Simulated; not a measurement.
# How long does r²SCAN take for CH8BSSi?

CH8BSSi (SMILES B[S+](C)[SiH3]) has 12 atoms, and is taken here with a charge of +1 and with spin multiplicity 1. A run at the r²SCAN-D4/def2-SVP level (104 basis functions) needed 1.7 s, on 2 threads of an Intel Xeon Platinum 8175M (Skylake).

Neighbour distances include: Si–S 2.33 Å, C–S 1.83 Å, B–S 1.78 Å, Si–H 1.45 to 1.46 Å. Single points, computed with an electronic-structure code. Each one ran with 2 threads of an Intel Xeon Platinum 8175M (Skylake).

| Method | Basis | Energy (hartree) | Wall time | Notes |
| --- | --- | --- | --- | --- |
| r²SCAN-D4 | def2-SVP (104 functions) | −754.80704 | 1.7 s | no search from other starts |
| HF | STO-3G (36 functions) | −745.07933 | 0.22 s |  |

No cost ratio is given, since the runs differ in settings.

The r²SCAN-D4/def2-SVP run was launched with `dft run input.yaml --threads 2 --pin off --max-ram 4350MiB --events-out events.jsonl --progress --plain --runs-dir runs`.

Times are wall-clock times, each measured once on a host shared with other jobs, which makes it rough. The program was a development build of December 2026, and later builds may differ in speed. Unless noted, its times include a search for a lower state from other starts. The results hold for the settings shown, and need not be converged.
